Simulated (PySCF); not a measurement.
# C5H7N at 2 levels of theory: results, times and hardware

C5H7N (SMILES C=CC(C)C#N) has 13 atoms, and is taken here as neutral and with spin multiplicity 1. An NMR calculation at the PBE0 level (207 basis functions) needed 27 s in PySCF, on 1 thread of an Arm Neoverse V1. Every run below took under a minute.

Neighbour distances: C–N 1.14 Å, C–C 1.32 to 1.54 Å, C–H 1.08 to 1.10 Å. NMR calculations, run with PySCF 2.14.0 (with in-house routines). Settings: density fitting. Hardware for each run: 1 thread of an Arm Neoverse V1.

| Method | Basis | Mean C shielding (ppm) | Mean H shielding (ppm) | HOMO–LUMO gap (eV) | Wall time | Notes |
| --- | --- | --- | --- | --- | --- | --- |
| LDA | pcSseg-1 (137 functions) | 90.2 | 27.79 | 5.61 | 14 s |  |
| PBE0 | Sadlej pVTZ (207 functions) | 110.0 | 28.41 | 7.69 | 27 s | also field gradients |

No cost ratio is given, since the runs differ in settings.

Times are wall-clock times, each measured once on a host shared with other jobs, which makes it rough. The results hold for the settings shown, and need not be converged.
